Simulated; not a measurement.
# What PBE and HSE06 cost for Al3AsN2

The system is a crystal of composition Al3AsN2. A run at the HSE06 level (6 atoms, 6×6×6 k mesh) needed 45 s, on 4 threads of an Arm Neoverse V2.

Cell: 6 atoms, space group I-4m2, edges of 7.366 Å, angles of 153°, 153° and 38.5°, 13.66 Å³ per atom. Single points with forces and stress, computed with an electronic-structure code. Settings: no spin polarisation.
- PBE (plane waves to 420 eV with PAW; 8×8×8 mesh): 2.6 s on 4 threads of an Arm Neoverse V2; no gap, pressure 3.3 GPa, largest force 0.175 eV/Å
- r²SCAN (plane waves to 500 eV with PAW; 8×8×8 mesh): 17 s on 2 threads of an Arm Neoverse V1; no gap, pressure 0.0 GPa, largest force 0.001 eV/Å
- HSE06 (plane waves to 420 eV with PAW; 6×6×6 mesh): 45 s on 4 threads of an Arm Neoverse V2; gap 0.18 eV, pressure −0.3 GPa, largest force 0.080 eV/Å

No ratio to PBE is drawn for r²SCAN or HSE06, since the runs differ in hardware or settings.

The HSE06 run was launched with `dft run input.yaml --threads 4 --pin off --max-ram 4608MiB --backend cpu --events-out ev --progress --plain --runs-dir out`.

Times are wall-clock times, each measured once on a host shared with other jobs, which makes it rough. The times of the program are those of a development build of December 2026. Gaps are read on the k mesh, which can miss the band edges. Results belong to these settings; their convergence is not shown here.
